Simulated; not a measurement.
# How long does r²SCAN take for C5H6F2OS?

C5H6F2OS (SMILES CC1(F)CS(=O)C=C1F) has 15 atoms, and is taken here as neutral and with spin multiplicity 1. A run at the r²SCAN-D4/def2-SVP level (160 basis functions) finished in 2.6 s, on 4 threads of an Arm Neoverse V1. Every run below took under ten seconds.

Neighbour distances include: S–O 1.46 Å, C–S 1.82 to 1.86 Å, C–F 1.34 to 1.39 Å, C–C 1.32 to 1.52 Å. Single points, run with an electronic-structure code. Hardware for each run: 4 threads of an Arm Neoverse V1.
- r²SCAN-D4 (def2-SVP, 160 functions; no search from other starts): 2.6 s; energy −866.42640 hartree
- HF (STO-3G, 55 functions): 0.32 s; energy −853.42272 hartree

No cost ratio is given, since the runs differ in settings.

The r²SCAN-D4/def2-SVP run was launched with `dft run input.yaml --threads 4 --pin off --max-ram 7830MiB --events-out events.jsonl --progress --plain --runs-dir runs`.

Times are wall-clock times, each measured once on a shared host, where other jobs can slow it. The program was a development build of December 2026, and later builds may differ in speed. Unless noted, its times include a search for a lower state from other starts. The results hold for the settings shown, and need not be converged.
